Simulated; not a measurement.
The cost of calculations on C7H5NO

C7H5NO (SMILES C#Cc1nc(C=C)co1) has 14 atoms, and is taken here as neutral and with spin multiplicity 1. A run at the CCSD(T)/def2-SVP level (151 basis functions) finished in 2.0 min, on 2 threads of an Arm Neoverse V1. Every run below took under five minutes.

Neighbour distances: C–O 1.36 Å, C–N 1.30 to 1.39 Å, C–C 1.21 to 1.46 Å, C–H 1.07 to 1.10 Å. Single points, computed with an electronic-structure code. Each one ran with 2 threads of an Arm Neoverse V1.

Method   Basis                       Energy (hartree)  Correlation energy (hartree)  Wall time  Notes
MP2      def2-TZVPP (349 functions)  −398.84456        −1.50769                      31 s       9 frozen orbitals
CCSD(T)  def2-SVP (151 functions)    −398.21796        −1.33177                      2.0 min    9 frozen orbitals

No cost ratio is given, since the runs differ in settings.

Another geometry was used too. Neighbour distances: C–O 1.34 to 1.35 Å, C–N 1.30 to 1.37 Å, C–C 1.20 to 1.45 Å, C–H 1.05 to 1.08 Å. Single point, run with an electronic-structure code. Settings: def2-SVP (151 functions); no search from other starts. r²SCAN-D4 took 4.5 s on 2 threads of an Arm Neoverse V1. Result: energy −399.09552 hartree, HOMO–LUMO gap 3.77 eV.

The CCSD(T)/def2-SVP run was launched with:
    dft run input.yaml --threads 2 --pin off --max-ram 5220MiB --events-out events.jsonl --progress --plain --runs-dir runs

Times are wall-clock times, each measured once on a host shared with other jobs, which makes it rough. The times of the program are those of a development build of December 2026. Unless noted, its times include a search for a lower state from other starts. The results hold for the settings shown, and need not be converged.
